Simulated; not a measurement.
# The cost of calculations on B17N18

The system is a supercell of composition B17N18 with a charge of −2 per cell. A run at the HSE06 level (35 atoms, 1×1×1 shifted k mesh) finished in 29 s, on 8 threads of an Arm Neoverse V2. Every run below took under a minute.

Cell: 35 atoms, edges of 7.465, 7.465 and 6.495 Å, angles of 90°, 90° and 120°, 8.96 Å³ per atom. Single points with forces, computed with an electronic-structure code. Settings: spin-polarised; total moment held. Each one ran with 8 threads of an Arm Neoverse V2.
- LDA (plane waves to 420 eV with PAW (an earlier set); 1×1×1 shifted mesh): 2.2 s; gap 0.68 eV, largest force 0.353 eV/Å, net moment 1.00 μB
- PBE (plane waves to 420 eV with PAW (an earlier set); 2×2×2 shifted mesh): 7.8 s; gap 0.04 eV, largest force 0.572 eV/Å, net moment 1.00 μB
- r²SCAN (plane waves to 500 eV with PAW (an earlier set); 1×1×1 shifted mesh): 12 s; gap 0.96 eV, largest force 0.259 eV/Å, net moment 1.00 μB
- HSE06 (plane waves to 420 eV with PAW (an earlier set); 1×1×1 shifted mesh): 29 s; gap 1.80 eV, largest force 0.397 eV/Å, net moment 1.00 μB

No ratio to PBE is drawn for r²SCAN or HSE06, since the runs differ in settings. The gap is 1.12 eV wider with HSE06 than with LDA. At one k point in this cell, the results of HSE06 may be off.

The HSE06 run was launched with `dft run input.yaml --threads 8 --pin off --max-ram 18841MiB --backend cpu --events-out ev --progress --plain --runs-dir out`.

Times are wall-clock times, each measured once on a host shared with other jobs, which makes it rough. The times of the program are those of a development build of December 2026. With spin, its times can include a search for a lower state. Gaps lie between the cell's highest filled and lowest empty level on the k mesh. The 1×1×1 mesh is coarse, and a denser one would cost more. Results belong to these settings; their convergence is not shown here.
